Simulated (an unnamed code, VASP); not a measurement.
# Timings for Na2ZrS3: PBEsol and r²SCAN

The system is a crystal of composition Na2ZrS3. A relaxation of cell and atoms at the r²SCAN+rVV10 level (6 atoms, 12×12×2 k mesh) took 1.9 min in the unnamed code, on 2 threads of an AMD EPYC (Zen 3).

Starting cell: 6 atoms, space group P-3m1, edges of 3.673, 3.673 and 10.623 Å, angles of 90°, 90° and 120°, 20.68 Å³ per atom. Relaxation of cell and atoms, computed with the unnamed code. Further output: fields on a grid. Settings: plane waves to 500 eV with PAW; a 12×12×2 k mesh; no spin polarisation. r²SCAN+rVV10 took 1.9 min on 2 threads of an AMD EPYC (Zen 3). Result: relaxed volume 20.77 Å³/atom, no gap.

The cell is the same as at the start above. Single point with forces, stress and fields on a grid, run with VASP 6.6.1. Settings: plane waves to 500 eV with PAW (Na_pv, S, Zr_sv); a 6×6×2 k mesh; no spin polarisation; PBEsol. Result: no gap, pressure 0.1 GPa, largest force 0.016 eV/Å.

The r²SCAN+rVV10 run was launched with `dft run input.yaml --threads 2 --pin off --max-ram 2211MiB --backend cpu --events-out ev --progress --plain --runs-dir out`.

Times are wall-clock times, each measured once on a shared host, where other jobs can slow it. The unnamed code was a development build of December 2026, and later builds may differ in speed. Results belong to these settings; their convergence is not shown here.
